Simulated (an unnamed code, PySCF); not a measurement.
# How long does PBE0 take for C2H10OSi4?

C2H10OSi4 (SMILES C#C[SiH2][SiH2][SiH2]O[SiH3]) has 17 atoms, and is taken here as neutral and with spin multiplicity 1. An NMR calculation at the PBE0/pcSseg-1 level (197 basis functions) finished in 49 s in PySCF, on 1 thread of an Arm Neoverse V1.

Neighbour distances include: Si–Si 2.30 to 2.33 Å, Si–O 1.61 to 1.63 Å, Si–C 1.85 Å, C–C 1.20 Å. Single points, run with the unnamed code. Each run used 2 threads of an Intel Xeon at 2.7 GHz.

| Method | Basis | Energy (hartree) | HOMO–LUMO gap (eV) | Notes |
| --- | --- | --- | --- | --- |
| r²SCAN-D4 | def2-SVP (164 functions) | −1314.73791 | 5.68 | no search from other starts |
| HF | STO-3G (61 functions) | −1296.87383 | – |  |

Neighbour distances include: Si–Si 2.30 to 2.33 Å, Si–O 1.61 to 1.63 Å, Si–C 1.85 Å, C–C 1.20 Å. NMR calculation with field gradients and fields on a grid, computed with PySCF 2.14.0 (with in-house routines). Settings: pcSseg-1 (197 functions); density fitting. PBE0 took 49 s on 1 thread of an Arm Neoverse V1. Result: mean C shielding 91.4 ppm, mean H shielding 27.26 ppm, HOMO–LUMO gap 6.91 eV.

The r²SCAN-D4/def2-SVP run was launched with `dft run input.yaml --threads 2 --pin off --max-ram 5220MiB --events-out events.jsonl --progress --plain --runs-dir runs`.

Each time is the wall time of a single run on a host shared with other jobs, which makes it rough. The results hold for the settings shown, and need not be converged.
